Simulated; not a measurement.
# The cost of calculations on WH7Cl

WH7Cl has 9 atoms, and is taken here as neutral and with spin multiplicity 1. A geometry optimisation at the BHLYP/def2-SVP level (85 basis functions) needed 61 s, on 1 thread of an Arm Neoverse V2. Every run below took under five minutes.

Neighbour distances at the start: W–Cl 2.37 Å, W–H 1.65 to 1.71 Å, H–H 0.72 Å. No bond of normal length joins WH5Cl and H2, which come within 2.32 Å. Geometry optimisation, computed with an electronic-structure code. Settings: def2-SVP (85 functions); core potential. BHLYP took 61 s on 1 thread of an Arm Neoverse V2. Result: energy −531.12686 hartree, dipole 1.75 D.

Neighbour distances at the start: W–Cl 2.38 Å, W–H 1.66 to 1.72 Å, H–H 0.72 Å. No bond of normal length joins WH5Cl and H2, which come within 2.50 Å. Geometry optimisation, computed with an electronic-structure code. Settings: def2-SVP (85 functions); core potential. PBE-D4 took 49 s on 1 thread of an Intel Xeon Platinum 8488C (Sapphire Rapids). Result: energy −531.14818 hartree, dipole 1.24 D.

The BHLYP run was launched with `dft run input.yaml --threads 1 --pin off --max-ram 2048MiB --backend cpu --events-out ev --progress --plain --runs-dir out`.

Times are wall-clock times, each measured once on a host shared with other jobs, which makes it rough. The program was a development build of December 2026, and later builds may differ in speed. Unless noted, its times include a search for a lower state from other starts. The results hold for the settings shown, and need not be converged.
